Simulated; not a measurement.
AlSiH2: results and run times by method

AlSiH2 has 4 atoms, and is taken here as neutral and with spin multiplicity 6, which need not be its ground state. A run at the CCSD(T)/def2-QZVPP level (200 basis functions) took 34 s, on 4 threads of an Arm Neoverse V1. Every run below took under five minutes.

Neighbour distances: Al–Si 2.34 Å, Si–H 1.49 Å. Single points, computed with an electronic-structure code. Settings: unrestricted.

Method   Basis                       Energy (hartree)  Correlation energy (hartree)  Wall time  Hardware                                            Notes
BLYP     def2-QZVPP (200 functions)  −532.80856        –                             28 s       1 thread, Arm Neoverse V1
PBE      def2-QZVPP (200 functions)  −532.53613        –                             25 s       1 thread, Arm Neoverse V1
B97M-V   def2-QZVPP (200 functions)  −532.67663        –                             63 s       1 thread, Arm Neoverse V1
r²SCAN   def2-QZVPP (200 functions)  −532.78070        –                             26 s       1 thread, Arm Neoverse V1
HF       def2-QZVPP (200 functions)  −531.77932        –                             11 s       1 thread, Arm Neoverse V1
B3LYP    def2-QZVPP (200 functions)  −532.85051        –                             10 s       1 thread, Arm Neoverse V1
PBE0     def2-QZVPP (200 functions)  −532.58638        –                             10 s       1 thread, Arm Neoverse V1
ωB97M-V  def2-QZVPP (200 functions)  −532.74909        –                             47 s       1 thread, Arm Neoverse V1
B2PLYP   def2-QZVPP (200 functions)  −532.56603        –                             28 s       1 thread, Arm Neoverse V1                           10 frozen orbitals
CCSD(T)  def2-TZVPP (112 functions)  −531.91353        −0.15057                      17 s       1 × NVIDIA H100 + 2 threads, AMD EPYC 7R13 (Zen 3)  10 frozen orbitals
CCSD(T)  def2-QZVPP (200 functions)  −531.93705        −0.15771                      34 s       4 threads, Arm Neoverse V1                          10 frozen orbitals

No ratio to PBE/def2-QZVPP is drawn for the higher levels, because of different hardware or settings or searches for a lower state.

The CCSD(T)/def2-QZVPP run was launched with:
    dft run in.yaml --threads 4 --pin off --events-out ev --progress --plain --max-ram 9574MiB

Each time is the wall time of a single run on a shared host, where other jobs can slow it. Other jobs may have used the GPU too. The program was a development build of December 2026, and later builds may differ in speed. Unless noted, its times include a search for a lower state from other starts. The results hold for the settings shown, and need not be converged.
